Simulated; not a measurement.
# What HF and r²SCAN cost for CH4BeSi

CH4BeSi (SMILES [BeH-]1[CH2][SiH+]1) has 7 atoms, and is taken here as neutral and with spin multiplicity 1. A run at the r²SCAN-D4/def2-SVP level (61 basis functions) took 2.7 s, on 1 thread of an Intel Xeon at 2.5 GHz (Skylake/Cascade Lake).

Neighbour distances include: Si–C 1.87 Å, Be–Si 2.18 Å, Be–C 1.75 Å, Si–H 1.49 Å. Single points, run with an electronic-structure code. Hardware for each run: 1 thread of an Intel Xeon at 2.5 GHz (Skylake/Cascade Lake).

| Method | Basis | Energy (hartree) | Wall time | Notes |
| --- | --- | --- | --- | --- |
| r²SCAN-D4 | def2-SVP (61 functions) | −344.43863 | 2.7 s | no search from other starts |
| HF | STO-3G (23 functions) | −339.66874 | 0.29 s |  |

No cost ratio is given, since the runs differ in settings.

The r²SCAN-D4/def2-SVP run was launched with `dft run input.yaml --threads 1 --pin off --max-ram 2610MiB --events-out events.jsonl --progress --plain --runs-dir runs`.

Times are wall-clock times, each measured once on a host shared with other jobs, which makes it rough. The times of the program are those of a development build of December 2026. Unless noted, its times include a search for a lower state from other starts. The results hold for the settings shown, and need not be converged.
